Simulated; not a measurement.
The cost of calculations on CH4O4W

CH4O4W has 10 atoms, and is taken here as neutral and with spin multiplicity 1. A geometry optimisation at the PBE0-D4/def2-TZVP level (219 basis functions) took 25 s, on 8 threads of an Arm Neoverse V2. Every run below took under a minute.

Neighbour distances at the start include: W–O 1.70 to 1.87 Å, W–C 2.83 Å, C–O 1.42 Å, O–H 0.97 Å. Geometry optimisation, computed with an electronic-structure code. Settings: def2-TZVP (219 functions); core potential. PBE0-D4 took 25 s on 8 threads of an Arm Neoverse V2. Result: energy −408.47226 hartree, dipole 2.69 D.

Neighbour distances include: W–O 1.70 to 1.87 Å, W–C 2.83 Å, C–O 1.42 Å, O–H 0.97 Å. Single point, run with an electronic-structure code. Settings: def2-SVP (122 functions); no search from other starts; core potential. r²SCAN-D4 took 1.2 s on 2 threads of an AMD EPYC 9R45 (Zen 5). Result: energy −408.28884 hartree, HOMO–LUMO gap 5.19 eV.

The PBE0-D4/def2-TZVP run was launched with:
    dft run in.yaml --threads 8 --pin off --events-out ev --progress --plain --max-ram 18278MiB

Times are wall-clock times, each measured once on a shared host, where other jobs can slow it. The times of the program are those of a development build of December 2026. Unless noted, its times include a search for a lower state from other starts. Results belong to these settings; their convergence is not shown here.
